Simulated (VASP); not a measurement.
How long does r²SCAN take for B4Sn3P4S6?

The system is an interface cell of composition B4Sn3P4S6. A run at the r²SCAN+rVV10 level (17 atoms, 6×6×1 k mesh) needed 84 min in VASP, with 1 MPI rank on an AMD EPYC (Zen 5).

Cell: 17 atoms, edges of 6.368, 6.368 and 21.160 Å, angles of 90°, 90° and 120°. Single points with forces and stress, computed with VASP 6.6.1. Settings: a 6×6×1 k mesh; no spin polarisation. Each one ran with 1 MPI rank on an AMD EPYC (Zen 5).

Method        Basis                        Gap (eV)  Largest force (eV/Å)  Wall time
PBE           PAW (B, P, S, Sn_d), 420 eV  0.26      0.297                 27 min
r²SCAN+rVV10  PAW (B, P, S, Sn_d), 460 eV  0.34      0.010                 84 min

No ratio is drawn from the two times, since the runs differ in settings. The time of r²SCAN+rVV10 includes a first step with PBE, which took 20 min.

Each step of the r²SCAN+rVV10 run was launched with:
    mpirun -np 1 vasp_std > vasp.out

Each time is the wall time of a single run on a shared host, where other jobs can slow it. Gaps lie between the cell's highest filled and lowest empty level on the k mesh. Results belong to these settings; their convergence is not shown here.
